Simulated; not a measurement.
Li18: results and run times by method

Li18 has 18 atoms, and is taken here as neutral and with spin multiplicity 1. A run at the CCSD(T)/def2-SVP level (162 basis functions) finished in 44 s, on 4 threads of an Intel Xeon 6975P-C (Granite Rapids), building on an earlier run. Every run below took under a minute.

Neighbour distances: Li–Li 2.65 to 3.20 Å. Single points, computed with an electronic-structure code. Settings: no search from other starts; started from an earlier run. Each run used 4 threads of an Intel Xeon 6975P-C (Granite Rapids).

Method   Basis                      Energy (hartree)  Correlation energy (hartree)  HOMO–LUMO gap (eV)  Dipole (D)  Wall time  Notes
BLYP     def2-TZVP (252 functions)  −135.31142        –                             0.36                –           3.0 s
PBE      def2-TZVP (252 functions)  −135.05016        –                             0.35                0.63        3.3 s      also forces
r²SCAN   def2-TZVP (252 functions)  −135.34326        –                             0.42                –           5.5 s
PBE0     def2-TZVP (252 functions)  −135.11552        –                             1.16                –           3.8 s
r²SCAN0  def2-TZVP (252 functions)  −135.32806        –                             1.16                –           6.5 s
CCSD(T)  def2-SVP (162 functions)   −134.38270        −0.45106                      –                   –           44 s       no frozen orbitals

No ratio to PBE/def2-TZVP is drawn for the higher levels, since the runs differ in settings.

The CCSD(T)/def2-SVP run was launched with:
    dft run in.yaml --threads 4 --pin off --events-out ev --progress --plain --max-ram 8704MiB

Times are wall-clock times, each measured once on a shared host, where other jobs can slow it. The times of the program are those of a development build of December 2026. Results belong to these settings; their convergence is not shown here.
